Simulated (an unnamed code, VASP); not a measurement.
# What PBE and HSE06 cost for SrCl2

The system is a slab of composition SrCl2. A run at the HSE06 level (3 atoms, 6×6×1 k mesh) finished in 31 s in the unnamed code, on one NVIDIA H100 GPU and 2 threads of an AMD EPYC 7R13 (Zen 3).

Cell: 3 atoms, edges of 4.187, 4.187 and 31.153 Å, angles of 90°, 90° and 120°. Single points with forces, stress and bands on a path, run with the unnamed code. Settings: no spin polarisation.

| Method | Basis | k mesh | Gap (eV) | Largest force (eV/Å) | Wall time | Hardware | Notes |
| --- | --- | --- | --- | --- | --- | --- | --- |
| PBE | PAW, 420 eV | 12×12×1 | 5.03 | 0.042 | 11 s | 2 threads, AMD EPYC 7R13 (Zen 3) | also fields on a grid |
| r²SCAN | PAW, 500 eV | 12×12×1 | 5.45 | 0.001 | 20 s | 2 threads, AMD EPYC 7R13 (Zen 3) |  |
| HF | PAW, 420 eV | 6×6×1 | 12.85 | 0.323 | 55 s | 1 × NVIDIA H100 + 2 threads, AMD EPYC 7R13 (Zen 3) | also fields on a grid |
| HSE06 | PAW, 420 eV | 6×6×1 | 6.30 | 0.050 | 31 s | 1 × NVIDIA H100 + 2 threads, AMD EPYC 7R13 (Zen 3) |  |
| PBE0 | PAW, 420 eV | 6×6×1 | 7.04 | 0.054 | 32 s | 1 × NVIDIA H100 + 2 threads, AMD EPYC 7R13 (Zen 3) |  |

No ratio to PBE is drawn for r²SCAN, HSE06 or PBE0, since the runs differ in hardware or settings.

Another structure of this composition, at the start: 3 atoms, edges of 4.215, 4.215 and 31.153 Å, angles of 90°, 90° and 120°. Relaxations of the atoms and part of the cell, run with the unnamed code. Settings: a 6×6×1 k mesh; no spin polarisation. Each one ran with one NVIDIA H100 GPU and 2 threads of an AMD EPYC 7R13 (Zen 3).

| Method | Basis | Gap (eV) | Wall time |
| --- | --- | --- | --- |
| LDA | PAW, 420 eV | 4.79 | 11 s |
| r²SCAN | PAW, 500 eV | 5.45 | 17 s |

No ratio is drawn from the two times, since the runs differ in settings.

Cell: 3 atoms, edges of 4.187, 4.187 and 31.153 Å, angles of 90°, 90° and 120°. Single points with forces and stress, run with VASP 6.6.1. Settings: no spin polarisation.

| Method | Basis | k mesh | Gap (eV) | Largest force (eV/Å) | Notes |
| --- | --- | --- | --- | --- | --- |
| PBE | PAW (Cl, Sr_sv), 520 eV | 12×12×1 | 5.02 | 0.064 | also fields on a grid |
| r²SCAN | PAW (Cl, Sr_sv), 520 eV | 12×12×1 | 5.45 | 0.019 | also fields on a grid |
| HSE06 | PAW (Cl, Sr_sv), 400 eV | 6×6×1 | 6.31 | 0.030 |  |

The gap is 0.43 eV wider with r²SCAN than with PBE.

The starting cell is the same as just above. Relaxation of the atoms and part of the cell, computed with the unnamed code. Settings: plane waves to 420 eV with PAW; a 6×6×1 k mesh; no spin polarisation. HSE06 took 91 s on one NVIDIA H100 GPU and 2 threads of an AMD EPYC 7R13 (Zen 3). Result: gap 6.26 eV.

Each step of the HSE06 (VASP) run was launched with `mpirun -np 1 vasp_std > vasp.out`.

Each time is the wall time of a single run on a host shared with other jobs, which makes it rough. Other jobs may have used the GPU too. The times of the unnamed code are those of a development build of December 2026. Gaps lie between the cell's highest filled and lowest empty level on the k mesh. Results belong to these settings; their convergence is not shown here.
